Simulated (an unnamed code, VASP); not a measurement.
# How long does r²SCAN take for PBr5?

The system is a periodic cell of composition PBr5. A run at the r²SCAN level (24 atoms, 5×2×4 k mesh) needed 7.4 min in VASP, on one NVIDIA H100 GPU and 4 MPI ranks on an AMD EPYC 7R13 (Zen 3).

Cell: 24 atoms, space group Pbcm, edges of 5.620, 16.910 and 8.290 Å, angles of 90°, 32.83 Å³ per atom. Single point with forces, stress and field gradients, run with VASP 6.6.1. Settings: plane waves to 440 eV with PAW (Br, P); a 5×2×4 k mesh; no spin polarisation. r²SCAN took 7.4 min on one NVIDIA H100 GPU and 4 MPI ranks on an AMD EPYC 7R13 (Zen 3). Result: gap 2.13 eV, pressure 0.1 GPa, largest force 0.371 eV/Å.

The time of r²SCAN includes a first step with PBE, which took 3.9 min. A busy host probably lengthened the run of r²SCAN.

Starting cell: 24 atoms, space group Pbcm, edges of 5.765, 17.404 and 8.456 Å, angles of 90°, 35.35 Å³ per atom. Relaxation of cell and atoms, computed with the unnamed code. Settings: plane waves to 420 eV with PAW; a 4×1×2 k mesh; no spin polarisation; PBE. Result: relaxed volume 40.77 Å³/atom, gap 1.62 eV.

Each step of the r²SCAN run was launched with `mpirun -np 4 vasp_std > vasp.out`.

Each time is the wall time of a single run on a host shared with other jobs, which makes it rough. Other jobs may have used the GPU too. The unnamed code was a development build of December 2026. Gaps are read on the k mesh, which can miss the band edges. The results hold for the settings shown, and need not be converged.
